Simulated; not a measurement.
AgGeTeF2: results and run times by method

The system is a crystal of composition AgGeTeF2. A run at the r²SCAN level (5 atoms, 12×12×12 k mesh) needed 1.8 min, on 1 thread of an Intel Xeon Platinum 8259CL (Cascade Lake). Every run below took under ten minutes.

Starting cell: 5 atoms, space group I4mm, edges of 7.723 Å, angles of 152.3°, 152.3° and 39.6°, 19.88 Å³ per atom. Relaxation of cell and atoms, run with an electronic-structure code. Settings: plane waves to 420 eV with PAW; a 12×12×12 k mesh; no spin polarisation. PBE took 9.0 min on 1 thread of an Intel Xeon Platinum 8259CL (Cascade Lake). Result: relaxed volume 20.99 Å³/atom, no gap.

Another cell: 5 atoms, space group I4mm, edges of 7.827 Å, angles of 152.1°, 152.1° and 39.9°, 20.99 Å³ per atom. Single point with forces and stress, run with an electronic-structure code. Settings: plane waves to 500 eV with PAW; a 12×12×12 k mesh; no spin polarisation. r²SCAN took 1.8 min on 1 thread of an Intel Xeon Platinum 8259CL (Cascade Lake). Result: no gap, pressure −2.3 GPa, largest force 0.347 eV/Å.

The r²SCAN run was launched with:
    dft run input.yaml --threads 1 --pin off --max-ram 2560MiB --backend cpu --events-out ev --progress --plain --runs-dir out

Each time is the wall time of a single run on a host shared with other jobs, which makes it rough. The times of the program are those of a development build of December 2026. The results hold for the settings shown, and need not be converged.
